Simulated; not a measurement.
# What HF and r²SCAN cost for C3H2FMg

C3H2FMg (SMILES [F][Mg][C]1=[C-]C1) has 7 atoms, and is taken here with a charge of −1 and with spin multiplicity 1. A run at the r²SCAN-D4/def2-SVPD level (120 basis functions) finished in 0.76 s, on 2 threads of an AMD EPYC 9B45 (Zen 5).

Neighbour distances: Mg–F 1.79 Å, Mg–C 2.02 Å, C–C 1.32 to 1.62 Å, C–H 1.10 Å. Single points, run with an electronic-structure code. Each one ran with 2 threads of an AMD EPYC 9B45 (Zen 5).
- r²SCAN-D4 (def2-SVPD, 120 functions; no search from other starts): 0.76 s; energy −415.02731 hartree
- HF (STO-3G, 31 functions): 0.08 s; energy −408.19337 hartree

No cost ratio is given, since the runs differ in settings.

The r²SCAN-D4/def2-SVPD run was launched with `dft run input.yaml --threads 2 --pin off --max-ram 4350MiB --events-out events.jsonl --progress --plain --runs-dir runs`.

Times are wall-clock times, each measured once on a host shared with other jobs, which makes it rough. The times of the program are those of a development build of December 2026. Unless noted, its times include a search for a lower state from other starts. The results hold for the settings shown, and need not be converged.
